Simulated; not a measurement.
# Timings for MoOCl2: PBE, CCSD(T) and more

MoOCl2 has 4 atoms, and is taken here as neutral and with spin multiplicity 1. A run at the CCSD(T)/def2-SVP level (81 basis functions) needed 3.3 s, on 1 thread of an AMD EPYC 9R45 (Zen 5).

Neighbour distances: Mo–Cl 2.24 Å, Mo–O 1.65 Å. Single points, computed with an electronic-structure code. Settings: def2-SVP (81 functions); core potential. Each run used 1 thread of an AMD EPYC 9R45 (Zen 5).

| Method | Energy (hartree) | Correlation energy (hartree) | Wall time | Notes |
| --- | --- | --- | --- | --- |
| BLYP | −1063.56466 | – | 1.8 s |  |
| PBE | −1063.17243 | – | 2.3 s |  |
| r²SCAN | −1063.53176 | – | 4.5 s |  |
| HF | −1061.10882 | – | 1.2 s |  |
| B3LYP | −1063.63209 | – | 1.3 s |  |
| CAM-B3LYP | −1063.52958 | – | 2.0 s |  |
| ωB97M-V | −1063.42517 | – | 7.5 s |  |
| B2PLYP | −1063.09603 | – | 2.7 s | 11 frozen orbitals |
| MP2 | −1061.92574 | −0.81692 | 1.8 s | 11 frozen orbitals |
| RPA@PBE | −1062.23742 | −1.20222 | 6.3 s | 11 frozen orbitals |
| CCSD(T) | −1061.95097 | −0.84215 | 3.3 s | 11 frozen orbitals |

No ratio to PBE is drawn for the higher levels, because of different settings or searches for a lower state. MP2 gives 97 % of the correlation energy of CCSD(T).

The CCSD(T) run was launched with `dft run job.yaml --threads 1 --pin off --max-ram 3480MiB --events-out events.jsonl --progress --plain --runs-dir runs`.

Times are wall-clock times, each measured once on a shared host, where other jobs can slow it. The program was a development build of December 2026, and later builds may differ in speed. Unless noted, its times include a search for a lower state from other starts. Results belong to these settings; their convergence is not shown here.
